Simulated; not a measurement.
# C2H4BN: results and run times by method

C2H4BN has 8 atoms, and is taken here as neutral and with spin multiplicity 1. A run at the CCSD(T)/def2-TZVPP level (180 basis functions) needed 23 s, on 2 threads of an Intel Xeon Platinum 8488C (Sapphire Rapids).

Neighbour distances: C–N 1.28 Å, B–C 1.38 to 1.52 Å, N–H 1.02 Å, C–H 1.09 to 1.10 Å. Single points, run with an electronic-structure code. Settings: def2-TZVPP (180 functions). Each one ran with 2 threads of an Intel Xeon Platinum 8488C (Sapphire Rapids).
- PBE-D4: 1.1 s; energy −157.98747 hartree
- r²SCAN-D4: 1.9 s; energy −158.09708 hartree
- B3LYP-D4: 1.5 s; energy −158.21271 hartree
- PBE0-D4: 1.6 s; energy −157.99637 hartree, HOMO–LUMO gap 5.32 eV
- ωB97M-V: 3.8 s; energy −158.12295 hartree
- CCSD(T) (4 frozen orbitals): 23 s; energy −157.84037 hartree, correlation energy −0.66980 hartree

At the same numerical settings on the same kind of machine, r²SCAN-D4 took about 1.6 times as long as PBE-D4, ωB97M-V about 3.3 times and CCSD(T) about 20 times.

The CCSD(T) run was launched with `dft run in.yaml --threads 2 --pin off --events-out ev --progress --plain --max-ram 4352MiB`.

Times are wall-clock times, each measured once on a shared host, where other jobs can slow it. The times of the program are those of a development build of December 2026. Unless noted, its times include a search for a lower state from other starts. The results hold for the settings shown, and need not be converged.
